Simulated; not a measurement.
# Timings for Na2MgCuO2: PBE and r²SCAN

The system is a periodic cell of composition Na2MgCuO2. A run at the r²SCAN level (6 atoms, 12×8×8 k mesh) took 3.2 min, on 1 thread of an Arm Neoverse V1.

Cell: 6 atoms, space group P-1, edges of 3.070, 5.328 and 5.938 Å, angles of 108.4°, 104.6° and 91.6°, 14.76 Å³ per atom. Single points with forces and stress, computed with an electronic-structure code. Settings: a 12×8×8 k mesh; no spin polarisation. Each run used 1 thread of an Arm Neoverse V1.

| Method | Basis | Gap (eV) | Pressure (GPa) | Largest force (eV/Å) | Wall time | Notes |
| --- | --- | --- | --- | --- | --- | --- |
| PBE | PAW, 420 eV | none | 0.6 | 0.043 | 78 s | also populations |
| r²SCAN | PAW, 500 eV | none | −2.2 | 0.214 | 3.2 min |  |

No cost ratio is given, since the runs differ in settings.

The r²SCAN run was launched with `dft run input.yaml --threads 1 --pin off --max-ram 2560MiB --backend cpu --events-out ev --progress --plain --runs-dir out`.

Times are wall-clock times, each measured once on a shared host, where other jobs can slow it. The program was a development build of December 2026, and later builds may differ in speed. Results belong to these settings; their convergence is not shown here.
